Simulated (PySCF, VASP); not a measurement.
# Timings for SiH2O: PBE, G₀W₀@PBE0 and more

The system is SiH2O in a periodic box. A run at the G₀W₀@PBE0 level (4 atoms, 1×1×1 k mesh) took 12 s in PySCF, on 2 threads of an Intel Xeon at 2.7 GHz, building on an earlier run.

Cell: 4 atoms, edges of 10.000, 12.000 and 12.000 Å, angles of 90°. Single points, run with PySCF 2.14.0. Settings: Gaussian basis 6-31g* (all-electron); a 1×1×1 k mesh; no spin polarisation; integrals read from an earlier run. Each run used 2 threads of an Intel Xeon at 2.7 GHz.

| Method | Gap (eV) | Correlation energy (eV/atom) | Wall time | Notes |
| --- | --- | --- | --- | --- |
| RPA@PBE | – | −2.867 | 13 s | 6 frozen bands; time includes a second solve with a finite-size correction |
| G₀W₀@PBE0 | 10.67 | – | 12 s | 6 frozen bands |

No ratio is drawn from the two times, because of a start from an earlier run. The 10.67 eV of G₀W₀@PBE0 is a quasiparticle gap; its starting point has 6.26 eV.

The cell is the same as above. Single points with forces and stress, computed with VASP 6.6.1. Settings: plane waves to 520 eV with PAW (H, O, Si); a 1×1×1 k mesh; no spin polarisation. Each run used 1 MPI rank on an AMD EPYC 7R13 (Zen 3).

| Method | Gap (eV) | Largest force (eV/Å) |
| --- | --- | --- |
| PBE | 3.62 | 1.076 |
| r²SCAN-D4 | 4.15 | 0.344 |

The gap is 0.53 eV wider with r²SCAN-D4 than with PBE.

The G₀W₀@PBE0 run was launched with `OMP_NUM_THREADS=2 python -u run.py > log`.

Times are wall-clock times, each measured once on a shared host, where other jobs can slow it. Gaps lie between the cell's highest filled and lowest empty level on the k mesh. Results belong to these settings; their convergence is not shown here.
